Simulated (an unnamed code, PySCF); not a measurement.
GeSiNH7: results and run times by method

GeSiNH7 (SMILES [NH2][GeH2][SiH3]) has 10 atoms, and is taken here as neutral and with spin multiplicity 1. A TDDFT calculation at the PBE0/pcSseg-2 level (240 basis functions) needed 22 s in PySCF, on 1 thread of an Arm Neoverse V1.

Neighbour distances include: Ge–Si 2.33 Å, Ge–N 1.83 Å, Ge–H 1.51 to 1.53 Å, Si–H 1.46 to 1.47 Å. TDDFT calculation with polarisability, run with PySCF 2.14.0 (with in-house routines). Settings: pcSseg-2 (240 functions); density fitting. PBE0 (6 singlets and 2 triplets) took 22 s on 1 thread of an Arm Neoverse V1. Result: lowest singlet excitation 5.48 eV, HOMO–LUMO gap 6.89 eV.

Neighbour distances at the start include: Ge–Si 2.33 Å, Ge–N 1.86 Å, Ge–H 1.54 Å, Si–H 1.49 to 1.50 Å. Geometry optimisation, computed with the unnamed code. Settings: def2-SVP (99 functions); unrestricted; r²SCAN-D4. Result: energy −2424.99286 hartree, dipole 1.25 D.

The r²SCAN-D4/def2-SVP run was launched with:
    dft run input.yaml --threads 4 --pin off --max-ram 5120MiB --backend cpu --events-out ev --progress --plain --runs-dir out

Times are wall-clock times, each measured once on a shared host, where other jobs can slow it. The results hold for the settings shown, and need not be converged.
